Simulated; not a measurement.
# Timings for Si4H9: PBE, CCSD(T) and more

Si4H9 has 13 atoms, and is taken here as neutral and with spin multiplicity 2. A run at the CCSD(T)/def2-SVP level (117 basis functions) needed 7.8 s, on 8 threads of an Arm Neoverse V2.

Neighbour distances: Si–Si 2.33 to 2.35 Å, Si–H 1.50 Å. Single points, run with an electronic-structure code. Settings: def2-SVP (117 functions); unrestricted. Each one ran with 8 threads of an Arm Neoverse V2.

| Method | Energy (hartree) | Correlation energy (hartree) | Wall time | Notes |
| --- | --- | --- | --- | --- |
| PBE | −1162.33365 | – | 1.1 s |  |
| SVWN5 | −1158.23638 | – | 0.60 s |  |
| r²SCAN | −1162.85030 | – | 2.7 s |  |
| HF | −1160.55721 | – | 0.79 s |  |
| B3LYP | −1163.04017 | – | 1.5 s |  |
| PBE0-D4 | −1162.47400 | – | 1.5 s |  |
| ωB97M-V | −1162.82787 | – | 5.7 s |  |
| B2PLYP | −1162.42118 | – | 1.6 s | 20 frozen orbitals |
| MP2 | −1160.94769 | −0.39047 | 0.71 s | 20 frozen orbitals |
| RPA@PBE | −1161.31918 | −0.80943 | 1.4 s | 20 frozen orbitals |
| CCSD(T) | −1161.04570 | −0.48848 | 7.8 s | 20 frozen orbitals |

No ratio to PBE is drawn for the higher levels, because of different settings or searches for a lower state. MP2 gives 80 % of the correlation energy of CCSD(T).

The CCSD(T) run was launched with `dft run run.yaml --threads 8 --pin off --max-ram 17400MiB --events-out events.jsonl --progress --plain --runs-dir runs`.

Each time is the wall time of a single run on a shared host, where other jobs can slow it. The times of the program are those of a development build of December 2026. Unless noted, its times include a search for a lower state from other starts. Results belong to these settings; their convergence is not shown here.
